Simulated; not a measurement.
# How long does PBE0 take for CH6F2Si2?

CH6F2Si2 (SMILES FC(F)([SiH3])[SiH3]) has 11 atoms, and is taken here as neutral and with spin multiplicity 3, which need not be its ground state. A run at the PBE0-D4/def2-SVPD level (162 basis functions) needed 2.1 s, on 4 threads of an Arm Neoverse V2. Every run below took under ten seconds.

Neighbour distances: Si–C 1.92 Å, C–F 1.38 Å, Si–H 1.48 Å. Single points, run with an electronic-structure code. Settings: unrestricted. Hardware for each run: 4 threads of an Arm Neoverse V2.
- PBE0-D4 (def2-SVPD, 162 functions; no search from other starts; density fitting): 2.1 s; energy −819.29414 hartree
- RPA@HF (STO-3G, 39 functions; 13 frozen orbitals): 0.55 s; energy −808.03081 hartree, correlation energy −0.22962 hartree

No cost ratio is given, since the runs differ in settings.

The PBE0-D4/def2-SVPD run was launched with `dft run in.yaml --threads 4 --pin off --events-out ev --progress --plain --max-ram 10444MiB`.

Each time is the wall time of a single run on a shared host, where other jobs can slow it. The program was a development build of December 2026, and later builds may differ in speed. Unless noted, its times include a search for a lower state from other starts. Results belong to these settings; their convergence is not shown here.
